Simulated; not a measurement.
Timings for Ag7Sn: PBE, RPA@PBE and more

Ag7Sn has 8 atoms, and is taken here with a charge of −1 and with spin multiplicity 1. A run at the RPA@PBE/def2-TZVPD level (336 basis functions) finished in 73 s, on 4 threads of an Arm Neoverse V2, building on an earlier run. Every run below took under five minutes.

Neighbour distances: Ag–Sn 2.69 to 2.96 Å, Ag–Ag 2.69 to 2.83 Å. Single points, computed with an electronic-structure code. Settings: def2-TZVPD (336 functions); no search from other starts; core potential; started from an earlier run. Each one ran with 4 threads of an Arm Neoverse V2.

Method      Energy (hartree)  Correlation energy (hartree)  HOMO–LUMO gap (eV)  Wall time  Notes
PBE-D4      −1243.72685       –                             0.75                17 s       also forces
r²SCAN-D4   −1244.04070       –                             0.87                34 s
HF          −1236.30631       –                             4.32                31 s
PBE0-D4     −1243.55842       –                             1.71                35 s
r²SCAN0-D4  −1243.69597       –                             1.81                53 s
B2PLYP      −1242.34834       –                             –                   64 s       4 frozen orbitals
RPA@PBE     −1241.10465       −4.98564                      –                   73 s       4 frozen orbitals

No ratio to PBE-D4 is drawn for the higher levels, since the runs differ in settings.

The RPA@PBE run was launched with:
    dft run in.yaml --threads 4 --pin off --events-out ev --progress --plain --max-ram 4787MiB

Times are wall-clock times, each measured once on a host shared with other jobs, which makes it rough. The times of the program are those of a development build of December 2026. The results hold for the settings shown, and need not be converged.
